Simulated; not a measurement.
# Timings for C5H7NOSe: HF and r²SCAN

C5H7NOSe (SMILES N#CC1CCOC[Se]1) has 15 atoms, and is taken here as neutral and with spin multiplicity 1. A run at the r²SCAN-D4/def2-SVP level (165 basis functions) finished in 2.5 s, on 4 threads of an Arm Neoverse V2. Every run below took under ten seconds.

Neighbour distances include: C–Se 2.01 to 2.02 Å, C–O 1.37 to 1.41 Å, C–N 1.14 Å, C–C 1.44 to 1.54 Å. Single points, run with an electronic-structure code. Each run used 4 threads of an Arm Neoverse V2.
- r²SCAN-D4 (def2-SVP, 165 functions; no search from other starts): 2.5 s; energy −2725.50806 hartree
- HF (STO-3G, 60 functions): 0.28 s; energy −2692.23653 hartree

No ratio is drawn from the two times, since the runs differ in settings.

The r²SCAN-D4/def2-SVP run was launched with `dft run input.yaml --threads 4 --pin off --max-ram 7830MiB --events-out events.jsonl --progress --plain --runs-dir runs`.

Times are wall-clock times, each measured once on a host shared with other jobs, which makes it rough. The times of the program are those of a development build of December 2026. Unless noted, its times include a search for a lower state from other starts. The results hold for the settings shown, and need not be converged.
